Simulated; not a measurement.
# How long does HSE06 take for Ga5Al3As8?

The system is a periodic cell of composition Ga5Al3As8. A run at the HSE06 level (96 atoms, 1×1×1 k mesh) finished in 1.8 min, on one NVIDIA GB300 GPU and 8 threads of an Arm Neoverse V2. Every run below took under five minutes.

Cell: 96 atoms, space group P1, edges of 11.965, 13.843 and 13.165 Å, angles of 90°, 22.71 Å³ per atom. Single point with forces, populations and analysis of states, run with an electronic-structure code. Settings: plane waves to 420 eV with PAW; a 1×1×1 k mesh; no spin polarisation. HSE06 took 1.8 min on one NVIDIA GB300 GPU and 8 threads of an Arm Neoverse V2. Result: gap 1.75 eV, largest force 0.116 eV/Å.

Starting cell: 96 atoms, space group P1, edges of 11.984, 13.838 and 13.147 Å, angles of 90°, 22.71 Å³ per atom. Relaxation of the atoms and part of the cell, computed with an electronic-structure code. Further output: populations. Settings: plane waves to 420 eV with PAW; a 1×1×1 shifted k mesh; no spin polarisation; symmetry off. PBEsol took 12 s on one NVIDIA GB300 GPU and 8 threads of an Arm Neoverse V2. Result: relaxed volume 22.71 Å³/atom, gap 1.39 eV.

The HSE06 run was launched with `dft run in.yaml --threads 8 --pin off --max-ram 118750MiB --runs-dir r --events-out ev --progress --plain --backend cuda --devices 0,`.

Times are wall-clock times, each measured once on a host shared with other jobs, which makes it rough. Other jobs may have used the GPU too. The program was a development build of December 2026, and later builds may differ in speed. Gaps are read on the k mesh, which can miss the band edges. Results belong to these settings; their convergence is not shown here.
